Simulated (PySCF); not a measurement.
# C6H10O2: results and run times by method

C6H10O2 (SMILES C=C(COC)C1CO1) has 18 atoms, and is taken here as neutral and with spin multiplicity 1. An NMR calculation at the PBE0/pcSseg-1 level (186 basis functions) took 24 s in PySCF, on 1 thread of an AMD EPYC 7B13 (Zen 3).

Neighbour distances: C–O 1.39 to 1.41 Å, C–C 1.32 to 1.50 Å, C–H 1.07 to 1.10 Å. NMR calculations, computed with PySCF 2.14.0 (with in-house routines). Settings: density fitting. Each one ran with 1 thread of an AMD EPYC 7B13 (Zen 3).
- BP86 (3-21G, 92 functions): 12 s; mean C shielding 131.3 ppm, mean H shielding 29.16 ppm, HOMO–LUMO gap 4.99 eV
- revPBE (pcSseg-1, 186 functions): 38 s; mean C shielding 99.0 ppm, mean H shielding 27.95 ppm, HOMO–LUMO gap 5.06 eV
- PBE0 (pcSseg-1, 186 functions; also field gradients): 24 s; mean C shielding 103.2 ppm, mean H shielding 27.94 ppm, HOMO–LUMO gap 7.29 eV

No ratio to BP86/3-21G is drawn for PBE0/pcSseg-1, since the runs differ in settings.

Times are wall-clock times, each measured once on a host shared with other jobs, which makes it rough. The results hold for the settings shown, and need not be converged.
